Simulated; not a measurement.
# What PBE and r²SCAN cost for ZnTeO4

The system is a crystal of composition ZnTeO4. A run at the r²SCAN level (6 atoms, 8×8×8 k mesh) took 37 s, on 1 thread of an Intel Xeon 6975P-C (Granite Rapids).

Starting cell: 6 atoms, space group I-4, edges of 4.975 Å, angles of 122.7°, 122.7° and 85.4°, 13.87 Å³ per atom. Relaxation of cell and atoms, run with an electronic-structure code. Settings: plane waves to 420 eV with PAW; a 4×4×4 k mesh; no spin polarisation. PBE took 42 s on 1 thread of an Intel Xeon 6975P-C (Granite Rapids). Result: relaxed volume 20.29 Å³/atom, gap 2.15 eV.

Another cell: 6 atoms, space group I-4, edges of 5.619 Å, angles of 120.1°, 120.1° and 89.9°, 20.89 Å³ per atom. Single point with forces and stress, run with an electronic-structure code. Settings: plane waves to 500 eV with PAW; an 8×8×8 k mesh; no spin polarisation. r²SCAN took 37 s on 1 thread of an Intel Xeon 6975P-C (Granite Rapids). Result: gap 2.65 eV, pressure −3.6 GPa, largest force 0.580 eV/Å.

The forces show that the atoms are well away from equilibrium.

The r²SCAN run was launched with `dft run input.yaml --threads 1 --pin off --max-ram 2560MiB --backend cpu --events-out ev --progress --plain --runs-dir out`.

Each time is the wall time of a single run on a shared host, where other jobs can slow it. The program was a development build of December 2026, and later builds may differ in speed. Gaps are read on the k mesh, which can miss the band edges. Results belong to these settings; their convergence is not shown here.
